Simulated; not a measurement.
Timings for C4H4ClF: PBE, CCSD(T) and more

C4H4ClF (SMILES C#CC(C)(F)Cl) has 10 atoms, and is taken here as neutral and with spin multiplicity 1. A run at the CCSD(T)/def2-TZVPP level (253 basis functions) needed 3.0 min, on 4 threads of an Arm Neoverse V1.

Neighbour distances: C–Cl 1.80 Å, C–F 1.37 Å, C–C 1.20 to 1.51 Å, C–H 1.06 to 1.09 Å. Single points, run with an electronic-structure code. Each one ran with 4 threads of an Arm Neoverse V1.

Method     Basis                       Energy (hartree)  Correlation energy (hartree)  HOMO–LUMO gap (eV)  Dipole (D)  Wall time  Notes
PBE-D4     def2-TZVPP (253 functions)  −714.43746        –                             5.64                2.13        2.4 s      also forces
r²SCAN-D4  def2-TZVPP (253 functions)  −714.75228        –                             6.14                2.26        4.6 s      also forces
PBE0-D4    def2-TZVPP (253 functions)  −714.48466        –                             7.98                –           2.9 s
ωB97M-V    def2-TZVPP (253 functions)  −714.80612        –                             12.41               2.24        11 s       also forces
ωB97X-V    def2-TZVPP (253 functions)  −714.76881        –                             12.67               –           7.5 s
B2PLYP     def2-TZVPP (253 functions)  −714.59635        –                             –                   –           6.0 s      10 frozen orbitals
MP2        def2-QZVPP (475 functions)  −713.96176        −1.16053                      –                   –           23 s       10 frozen orbitals
CCSD(T)    def2-TZVPP (253 functions)  −713.93784        −1.16003                      –                   –           3.0 min    10 frozen orbitals

With matching settings and hardware, r²SCAN-D4/def2-TZVPP took about 2.0 times as long as PBE-D4/def2-TZVPP, and ωB97M-V/def2-TZVPP about 4.5 times. No ratio to PBE-D4/def2-TZVPP is drawn for the other higher levels, since the runs differ in settings.

The CCSD(T)/def2-TZVPP run was launched with:
    dft run in.yaml --threads 4 --pin off --events-out ev --progress --plain --max-ram 10444MiB

Times are wall-clock times, each measured once on a host shared with other jobs, which makes it rough. The times of the program are those of a development build of December 2026. Unless noted, its times include a search for a lower state from other starts. Results belong to these settings; their convergence is not shown here.
